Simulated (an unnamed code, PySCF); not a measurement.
# What CCSD(T) cost for C2H9B2N

C2H9B2N (SMILES BNB(C)C) has 14 atoms, and is taken here as neutral and with spin multiplicity 1. A run at the CCSD(T)/def2-SVP level (115 basis functions) needed 7.8 s in the unnamed code, on 2 threads of an Intel Xeon Platinum 8375C (Ice Lake).

Neighbour distances include: B–N 1.40 to 1.42 Å, B–C 1.58 to 1.59 Å, N–H 1.01 Å, C–H 1.08 to 1.09 Å. NMR calculations, computed with PySCF 2.14.0 (with in-house routines). Settings: density fitting. Each one ran with 1 thread of an Arm Neoverse V1.
- PBE (def2-SVPD, 172 functions; also field gradients): mean C shielding 184.3 ppm, mean H shielding 29.19 ppm, HOMO–LUMO gap 5.35 eV
- PBE0 (pcSseg-1, 130 functions): mean C shielding 179.2 ppm, mean H shielding 29.27 ppm, HOMO–LUMO gap 7.78 eV

Another geometry was used too. Neighbour distances include: B–N 1.41 to 1.45 Å, B–C 1.57 to 1.58 Å, N–H 1.02 Å, C–H 1.10 to 1.11 Å. Single points, computed with the unnamed code. Each run used 2 threads of an Intel Xeon Platinum 8375C (Ice Lake).
- MP2 (def2-TZVPP, 281 functions; 5 frozen orbitals): 6.0 s; energy −185.72012 hartree, correlation energy −0.76822 hartree
- CCSD(T) (def2-SVP, 115 functions; 5 frozen orbitals): 7.8 s; energy −185.46027 hartree, correlation energy −0.71007 hartree

No ratio is drawn from the two times, since the runs differ in settings.

Another geometry was used too. Neighbour distances include: B–N 1.40 to 1.42 Å, B–C 1.58 to 1.59 Å, N–H 1.01 Å, C–H 1.09 Å. Single point, run with the unnamed code. Settings: def2-SVP (115 functions); no search from other starts. r²SCAN-D4 took 1.4 s on 2 threads of an Intel Xeon Platinum 8375C (Ice Lake). Result: energy −185.90094 hartree.

The CCSD(T)/def2-SVP run was launched with `dft run input.yaml --threads 2 --pin off --max-ram 4350MiB --events-out events.jsonl --progress --plain --runs-dir runs`.

Each time is the wall time of a single run on a host shared with other jobs, which makes it rough. The unnamed code was a development build of December 2026, and later builds may differ in speed. Unless noted, its times include a search for a lower state from other starts. Results belong to these settings; their convergence is not shown here.
